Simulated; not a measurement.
# Rb2PtTe2: results and run times by method

The system is a crystal of composition Rb2PtTe2. A relaxation of cell and atoms at the r²SCAN+rVV10 level (5 atoms, 8×8×8 k mesh) took 3.6 min, on 2 threads of an Intel Xeon at 2.7 GHz.

Starting cell: 5 atoms, space group R-3m, edges of 13.027 Å, angles of 16.7°, 31.76 Å³ per atom. Relaxation of cell and atoms, computed with an electronic-structure code. Settings: plane waves to 500 eV with PAW; an 8×8×8 k mesh; no spin polarisation. r²SCAN+rVV10 took 3.6 min on 2 threads of an Intel Xeon at 2.7 GHz. Result: relaxed volume 32.49 Å³/atom, no gap.

Starting cell: 5 atoms, space group R-3m, edges of 10.971 Å, angles of 23°, 35.48 Å³ per atom. Relaxation of cell and atoms, run with an electronic-structure code. Settings: plane waves to 420 eV with PAW; a 6×6×6 k mesh; no spin polarisation. PBEsol took 2.3 min on 2 threads of an Intel Xeon at 2.7 GHz. Result: relaxed volume 31.76 Å³/atom, no gap.

The r²SCAN+rVV10 run was launched with `dft run input.yaml --threads 2 --pin off --max-ram 2211MiB --backend cpu --events-out ev --progress --plain --runs-dir out`.

Each time is the wall time of a single run on a shared host, where other jobs can slow it. The program was a development build of December 2026, and later builds may differ in speed. Results belong to these settings; their convergence is not shown here.
